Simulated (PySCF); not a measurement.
# How long does PBE0 take for C5H6N2OS?

C5H6N2OS (SMILES CC(=S)c1nc(C)no1) has 15 atoms, and is taken here as neutral and with spin multiplicity 1. A TDDFT calculation at the PBE0/def2-SVPD level (238 basis functions) needed 41 s in PySCF, on 1 thread of an Arm Neoverse V2. Every run below took under a minute.

Neighbour distances include: C–S 1.63 Å, N–O 1.35 Å, C–O 1.34 Å, C–N 1.31 to 1.36 Å. TDDFT calculations with polarisability, run with PySCF 2.14.0 (with in-house routines). Settings: def2-SVPD (238 functions); density fitting. Each one ran with 1 thread of an Arm Neoverse V2.

| Method | Lowest singlet excitation (eV) | HOMO–LUMO gap (eV) | Wall time | Notes |
| --- | --- | --- | --- | --- |
| BLYP | 1.70 | 1.51 | 40 s | 1 singlet and 2 triplets |
| PBE0 | 1.92 | 3.56 | 41 s | 6 singlets and 2 triplets; also fields on a grid |

No ratio is drawn from the two times, since the runs differ in settings.

Times are wall-clock times, each measured once on a shared host, where other jobs can slow it. Results belong to these settings; their convergence is not shown here.
